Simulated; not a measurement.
# How long does r²SCAN take for SnGeH2O?

SnGeH2O (SMILES [OH][Ge]#[SnH]) has 5 atoms, and is taken here as neutral and with spin multiplicity 1. A run at the r²SCAN-D4/def2-SVP level (82 basis functions) needed 1.4 s, on 2 threads of an Arm Neoverse V1.

Neighbour distances: Sn–Ge 2.75 Å, Ge–O 1.80 Å, Sn–H 1.80 Å, O–H 0.96 Å. Single points, computed with an electronic-structure code. Each run used 2 threads of an Arm Neoverse V1.
- r²SCAN-D4 (def2-SVP, 82 functions; no search from other starts; core potential): 1.4 s; energy −2367.42171 hartree
- HF (STO-3G, 52 functions): 0.46 s; energy −8089.96734 hartree

No ratio is drawn from the two times, since the runs differ in settings.

The r²SCAN-D4/def2-SVP run was launched with `dft run input.yaml --threads 2 --pin off --max-ram 4350MiB --events-out events.jsonl --progress --plain --runs-dir runs`.

Times are wall-clock times, each measured once on a host shared with other jobs, which makes it rough. The times of the program are those of a development build of December 2026. Unless noted, its times include a search for a lower state from other starts. The results hold for the settings shown, and need not be converged.
